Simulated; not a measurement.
What PBE and CCSD(T) cost for Pb2Se3

Pb2Se3 has 5 atoms, and is taken here as neutral and with spin multiplicity 1. A run at the CCSD(T)/def2-SVP level (148 basis functions) took 65 s, on 4 threads of an Arm Neoverse V1, building on an earlier run.

Neighbour distances: Pb–Pb 3.61 Å, Pb–Se 2.72 to 2.92 Å, Se–Se 2.42 Å. Single points, computed with an electronic-structure code. Settings: no search from other starts; core potential; started from an earlier run. Each run used 4 threads of an Arm Neoverse V1.

Method      Basis                      Energy (hartree)  Correlation energy (hartree)  HOMO–LUMO gap (eV)  Wall time  Notes
PBE-D4      def2-TZVP (244 functions)  −7589.64512       –                             2.27                4.9 s
revPBE-D4   def2-TZVP (244 functions)  −7590.22524       –                             2.30                3.8 s
B97M-V      def2-TZVP (244 functions)  −7589.30914       –                             2.83                21 s
r²SCAN-D4   def2-TZVP (244 functions)  −7590.78931       –                             2.60                12 s
PBE0-D4     def2-TZVP (244 functions)  −7589.79665       –                             4.08                15 s
r²SCAN0-D4  def2-TZVP (244 functions)  −7590.64136       –                             4.28                15 s
MP2         def2-TZVP (244 functions)  −7585.00504       −1.60805                      –                   15 s       35 frozen orbitals
RPA@PBE     def2-TZVP (244 functions)  −7585.45459       −2.15569                      –                   15 s       35 frozen orbitals
CCSD(T)     def2-SVP (148 functions)   −7583.41620       −0.92515                      –                   65 s       35 frozen orbitals

No ratio to PBE-D4/def2-TZVP is drawn for the higher levels, because of different settings or a start from an earlier run.

The CCSD(T)/def2-SVP run was launched with:
    dft run in.yaml --threads 4 --pin off --events-out ev --progress --plain --max-ram 4787MiB

Times are wall-clock times, each measured once on a host shared with other jobs, which makes it rough. The program was a development build of December 2026, and later builds may differ in speed. The results hold for the settings shown, and need not be converged.
